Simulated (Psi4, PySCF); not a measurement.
# The cost of calculations on C3H3

C3H3 (SMILES [C+]1=CC1) has 6 atoms, and is taken here with a charge of +1 and with spin multiplicity 1.

Neighbour distances: C–C 1.34 to 1.66 Å, C–H 1.09 to 1.18 Å. Single points, computed with PySCF 2.14.0 (with in-house routines). Settings: def2-TZVP (111 functions); density fitting. Hardware for each run: 1 thread of an Arm Neoverse N1.

| Method | Energy (hartree) | HOMO–LUMO gap (eV) | Wall time |
| --- | --- | --- | --- |
| OPBE | −115.61454 | 3.45 | 5.1 s |
| HF | −114.91842 | 14.21 | 0.61 s |
| PBE0-D3(BJ) | −115.51140 | 6.07 | 2.5 s |

No ratio to OPBE is drawn for PBE0-D3(BJ), because of a very short run.

Another geometry was used too. Neighbour distances: C–C 1.27 to 1.65 Å, C–H 1.08 to 1.10 Å. Single point, computed with Psi4 1.11. Settings: aug-cc-pVDZ (96 functions); density fitting; density fitting for correlation; MP2 (3 frozen orbitals). Result: energy −115.24699 hartree, correlation energy −0.38958 hartree.

The MP2/aug-cc-pVDZ run was launched with `psi4 -n 1 job.in job.out`.

Times are wall-clock times, each measured once on a shared host, where other jobs can slow it. The results hold for the settings shown, and need not be converged.
